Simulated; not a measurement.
# What PBEsol and HSE06 cost for MgSe

The system is a periodic cell of composition MgSe. A run at the HSE06 level (128 atoms, 1×1×1 shifted k mesh) took 8.2 min, on one NVIDIA GB300 GPU and 8 threads of an Arm Neoverse V2. Every run below took under ten minutes.

Cell: 128 atoms, space group F-43m, edges of 16.792 Å, angles of 60°, 26.16 Å³ per atom. Single points with forces, populations and analysis of states, run with an electronic-structure code. Settings: a 1×1×1 shifted k mesh; no spin polarisation; symmetry off. Hardware for each run: one NVIDIA GB300 GPU and 8 threads of an Arm Neoverse V2.
- PBEsol (plane waves to 420 eV with PAW; also stress): 79 s; gap 2.77 eV
- r²SCAN (plane waves to 500 eV with PAW): 99 s; gap 3.59 eV
- HSE06 (plane waves to 420 eV with PAW): 8.2 min; gap 3.90 eV

No ratio to PBEsol is drawn for r²SCAN or HSE06, since the runs differ in settings. From PBEsol to HSE06 the gap goes from 2.77 to 3.90 eV.

Each time is the wall time of a single run on a shared host, where other jobs can slow it. Other jobs may have used the GPU too. The times of the program are those of a development build of December 2026. Gaps are read on the k mesh, which can miss the band edges. The results hold for the settings shown, and need not be converged.
